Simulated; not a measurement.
# InAlSiH5OCl at 2 levels of theory: results, times and hardware

InAlSiH5OCl has 10 atoms, and is taken here as neutral and with spin multiplicity 1. A geometry optimisation at the PBE0-D4/def2-SVP level (119 basis functions) finished in 2.2 min, on 2 threads of an Arm Neoverse V2. Every run below took under five minutes.

Neighbour distances at the start include: In–Cl 1.25 Å, In–Si 2.35 Å, In–O 1.89 Å, Si–Cl 2.65 Å. Geometry optimisations, computed with an electronic-structure code. Settings: def2-SVP (119 functions); core potential.
- PBE: 63 s on 2 threads of an Intel Xeon Platinum 8488C (Sapphire Rapids); energy −1259.63108 hartree, dipole 4.52 D
- PBE0-D4: 2.2 min on 2 threads of an Arm Neoverse V2; energy −1259.73085 hartree, dipole 4.73 D

No cost ratio is given, since the runs differ in hardware and settings.

The PBE0-D4 run was launched with `dft run input.yaml --threads 2 --pin off --max-ram 3072MiB --backend cpu --events-out ev --progress --plain --runs-dir out`.

Times are wall-clock times, each measured once on a host shared with other jobs, which makes it rough. The program was a development build of December 2026, and later builds may differ in speed. Unless noted, its times include a search for a lower state from other starts. Results belong to these settings; their convergence is not shown here.
